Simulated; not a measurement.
# BeSi23O48: results and run times by method

The system is a supercell of composition BeSi23O48 with a charge of −2 per cell. A run at the HSE06 level (72 atoms, 1×1×1 shifted k mesh) took 11 s, on one NVIDIA GB200 GPU and 8 threads of an Arm Neoverse V2. Every run below took under a minute.

Cell: 72 atoms, edges of 9.902, 9.902 and 10.886 Å, angles of 90°, 90° and 120°, 12.84 Å³ per atom. Single point with forces, populations and analysis of states, computed with an electronic-structure code. Settings: plane waves to 420 eV with PAW; a 1×1×1 shifted k mesh; no spin polarisation; symmetry off. HSE06 took 11 s on one NVIDIA GB200 GPU and 8 threads of an Arm Neoverse V2. Result: gap 6.73 eV, largest force 0.491 eV/Å.

Starting cell: 72 atoms, edges of 9.902, 9.902 and 10.886 Å, angles of 90°, 90° and 120°, 12.84 Å³ per atom. Its atoms' positions may differ from those above. Relaxation of the atoms, computed with an electronic-structure code. Further output: populations. Settings: plane waves to 420 eV with PAW; a 1×1×1 shifted k mesh; no spin polarisation; symmetry off. PBEsol took 5.8 s on one NVIDIA GB200 GPU and 8 threads of an Arm Neoverse V2. Result: gap 4.90 eV.

The HSE06 run was launched with `dft run in.yaml --threads 8 --pin off --max-ram 118750MiB --runs-dir r --events-out ev --progress --plain --backend cuda --devices 0, --max-vram 170GiB`.

Each time is the wall time of a single run on a shared host, where other jobs can slow it. Other jobs may have used the GPU too. The times of the program are those of a development build of December 2026. Gaps lie between the cell's highest filled and lowest empty level on the k mesh. The 1×1×1 mesh is coarse, and a denser one would cost more. Results belong to these settings; their convergence is not shown here.
